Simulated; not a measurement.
# How long does HSE06 take for BeSnN2?

The system is a crystal of composition BeSnN2. A run at the HSE06 level (8 atoms, 4×2×4 k mesh) needed 89 s, on one NVIDIA H100 GPU and 2 threads of an AMD EPYC 7R13 (Zen 3). Every run below took under five minutes.

Cell: 8 atoms, space group Pmn2_1, edges of 3.195, 6.322 and 4.380 Å, angles of 90°, 11.06 Å³ per atom. Single points with forces, stress and bands on a path, run with an electronic-structure code. Settings: no spin polarisation.
- PBE (plane waves to 420 eV with PAW; 8×4×6 mesh): 11 s on 2 threads of an AMD EPYC 7R13 (Zen 3); gap 0.86 eV, pressure 4.2 GPa, largest force 0.299 eV/Å
- r²SCAN (plane waves to 500 eV with PAW; 8×4×6 mesh): 14 s on 2 threads of an AMD EPYC 7R13 (Zen 3); gap 1.22 eV, pressure 0.0 GPa, largest force 0.001 eV/Å
- HSE06 (plane waves to 420 eV with PAW; 4×2×4 mesh): 89 s on one NVIDIA H100 GPU and 2 threads of an AMD EPYC 7R13 (Zen 3); gap 1.96 eV, pressure −2.2 GPa, largest force 0.206 eV/Å
- PBE0 (plane waves to 420 eV with PAW; 4×2×4 mesh): 85 s on one NVIDIA H100 GPU and 2 threads of an AMD EPYC 7R13 (Zen 3); gap 2.66 eV, pressure −2.2 GPa, largest force 0.225 eV/Å

No ratio to PBE is drawn for r²SCAN, HSE06 or PBE0, since the runs differ in hardware or settings.

Starting cell: 8 atoms, space group Pmn2_1, edges of 3.217, 6.367 and 4.412 Å, angles of 90°, 11.29 Å³ per atom. Relaxation of cell and atoms, computed with an electronic-structure code. Settings: plane waves to 500 eV with PAW; an 8×4×6 k mesh; no spin polarisation. r²SCAN took 74 s on 2 threads of an AMD EPYC 7R13 (Zen 3). Result: relaxed volume 11.06 Å³/atom, gap 1.22 eV.

The r²SCAN (relaxation) run was launched with `dft run input.yaml --threads 2 --pin off --max-ram 20275MiB --backend cpu --events-out ev --progress --plain --runs-dir out`.

Each time is the wall time of a single run on a host shared with other jobs, which makes it rough. Other jobs may have used the GPU too. The program was a development build of December 2026, and later builds may differ in speed. Gaps are read on the k mesh, which can miss the band edges. The results hold for the settings shown, and need not be converged.
